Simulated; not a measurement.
# What PBEsol and HSE06 cost for Ca31CuF64

The system is a supercell of composition Ca31CuF64 with a charge of +1 per cell. A run at the HSE06 level (96 atoms, 1×1×1 shifted k mesh) took 1.9 min, on one NVIDIA H100 GPU and 4 threads of an AMD EPYC 7R13 (Zen 3).

Cell: 96 atoms, edges of 10.843 Å, angles of 90°, 13.28 Å³ per atom. Single point with forces, populations, fields on a grid and analysis of states, run with an electronic-structure code. Settings: plane waves to 420 eV with PAW; a 1×1×1 shifted k mesh; spin-polarised; symmetry off. HSE06 took 1.9 min on one NVIDIA H100 GPU and 4 threads of an AMD EPYC 7R13 (Zen 3). Result: gap 3.11 eV, largest force 0.358 eV/Å, net moment 2.00 μB.

Starting cell: 96 atoms, edges of 10.843 Å, angles of 90°, 13.28 Å³ per atom. Its atoms' positions may differ from those above. Relaxation of the atoms, run with an electronic-structure code. Further output: populations. Settings: plane waves to 420 eV with PAW; a 1×1×1 shifted k mesh; spin-polarised; symmetry off. PBEsol took 25 s on one NVIDIA H100 GPU and 4 threads of an AMD EPYC 7R13 (Zen 3). Result: gap 1.12 eV, net moment 2.00 μB.

The HSE06 run was launched with `dft run in.yaml --threads 4 --pin off --max-ram 42750MiB --runs-dir r --events-out ev --progress --plain --backend cuda --devices 0, --max-vram 37GiB`.

Each time is the wall time of a single run on a shared host, where other jobs can slow it. Other jobs may have used the GPU too. The times of the program are those of a development build of December 2026. With spin, its times can include a search for a lower state. Gaps lie between the cell's highest filled and lowest empty level on the k mesh. The results hold for the settings shown, and need not be converged.
